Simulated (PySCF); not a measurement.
# How long does WP04 take for C5H7FOS?

C5H7FOS (SMILES CSC=C(F)C(C)=O) has 15 atoms, and is taken here as neutral and with spin multiplicity 1. An NMR calculation at the WP04/pcSseg-1 level (178 basis functions) finished in 25 s in PySCF, on 1 thread of an Arm Neoverse V1.

Neighbour distances include: C–S 1.72 to 1.82 Å, C–F 1.36 Å, C–O 1.21 Å, C–C 1.34 to 1.50 Å. NMR calculations, run with PySCF 2.14.0 (with in-house routines). Settings: pcSseg-1 (178 functions); density fitting. Each run used 1 thread of an Arm Neoverse V1.

| Method | Mean C shielding (ppm) | Mean H shielding (ppm) | HOMO–LUMO gap (eV) | Wall time | Notes |
| --- | --- | --- | --- | --- | --- |
| KT3 | 85.0 | 28.58 | 3.10 | 21 s | continuum solvent, acetone |
| WP04 | 64.7 | 28.80 | 4.01 | 25 s | continuum solvent, chloroform |

No cost ratio is given, since the runs differ in settings.

Times are wall-clock times, each measured once on a host shared with other jobs, which makes it rough. Results belong to these settings; their convergence is not shown here.
